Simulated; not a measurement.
# BSi2H6: results and run times by method

BSi2H6 (SMILES [BH3-][SiH2][SiH]) has 9 atoms, and is taken here with a charge of −1 and with spin multiplicity 3, which need not be its ground state. A run at the r²SCAN-D4/def2-SVPD level (116 basis functions) finished in 2.0 s, on 2 threads of an Intel Xeon 6975P-C (Granite Rapids). Every run below took under ten seconds.

Neighbour distances: Si–Si 2.27 Å, B–Si 1.97 Å, Si–H 1.50 to 1.52 Å, B–H 1.22 Å. Single points, computed with an electronic-structure code. Settings: unrestricted. Each run used 2 threads of an Intel Xeon 6975P-C (Granite Rapids).

| Method | Basis | Energy (hartree) | Wall time | Notes |
| --- | --- | --- | --- | --- |
| r²SCAN-D4 | def2-SVPD (116 functions) | −607.12161 | 2.0 s | no search from other starts |
| HF | STO-3G (29 functions) | −598.86771 | 0.12 s |  |

No ratio is drawn from the two times, since the runs differ in settings.

The r²SCAN-D4/def2-SVPD run was launched with `dft run input.yaml --threads 2 --pin off --max-ram 4350MiB --events-out events.jsonl --progress --plain --runs-dir runs`.

Each time is the wall time of a single run on a host shared with other jobs, which makes it rough. The program was a development build of December 2026, and later builds may differ in speed. Unless noted, its times include a search for a lower state from other starts. The results hold for the settings shown, and need not be converged.
